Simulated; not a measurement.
# The cost of calculations on B33N32

The system is a supercell of composition B33N32 with a charge of +1 per cell. A run at the HSE06 level (65 atoms, 1×1×1 shifted k mesh) finished in 13 s, on one NVIDIA GB300 GPU and 8 threads of an Arm Neoverse V2. Every run below took under a minute.

Cell: 65 atoms, edges of 7.212 Å, angles of 90°, 5.77 Å³ per atom. Single points with forces, populations and analysis of states, computed with an electronic-structure code. Settings: a 1×1×1 shifted k mesh; no spin polarisation; symmetry off.
- LDA (plane waves to 420 eV with PAW): 2.0 s on one NVIDIA H100 GPU and 2 threads of an AMD EPYC 7R13 (Zen 3); gap 1.77 eV, largest force 0.327 eV/Å
- PBE (plane waves to 420 eV with PAW): 2.0 s on one NVIDIA H100 GPU and 2 threads of an AMD EPYC 7R13 (Zen 3); gap 1.77 eV, largest force 0.217 eV/Å
- r²SCAN (plane waves to 500 eV with PAW): 4.5 s on one NVIDIA GB300 GPU and 8 threads of an Arm Neoverse V2; gap 2.00 eV, largest force 0.868 eV/Å
- HSE06 (plane waves to 420 eV with PAW): 13 s on one NVIDIA GB300 GPU and 8 threads of an Arm Neoverse V2; gap 2.81 eV, largest force 0.907 eV/Å
- PBE0 (plane waves to 420 eV with PAW): 19 s on one NVIDIA H100 GPU and 2 threads of an AMD EPYC 7R13 (Zen 3); gap 3.57 eV, largest force 0.930 eV/Å

No ratio to PBE is drawn for r²SCAN, HSE06 or PBE0, because of different hardware or settings or a GPU on a shared host. The gap is 1.04 eV wider with HSE06 than with PBE.

The HSE06 run was launched with `dft run in.yaml --threads 8 --pin off --max-ram 118750MiB --runs-dir r --events-out ev --progress --plain --backend cuda --devices 0,`.

Each time is the wall time of a single run on a shared host, where other jobs can slow it. Other jobs may have used the GPU too. The program was a development build of December 2026, and later builds may differ in speed. Gaps lie between the cell's highest filled and lowest empty level on the k mesh. The 1×1×1 mesh is coarse, and a denser one would cost more. The results hold for the settings shown, and need not be converged.
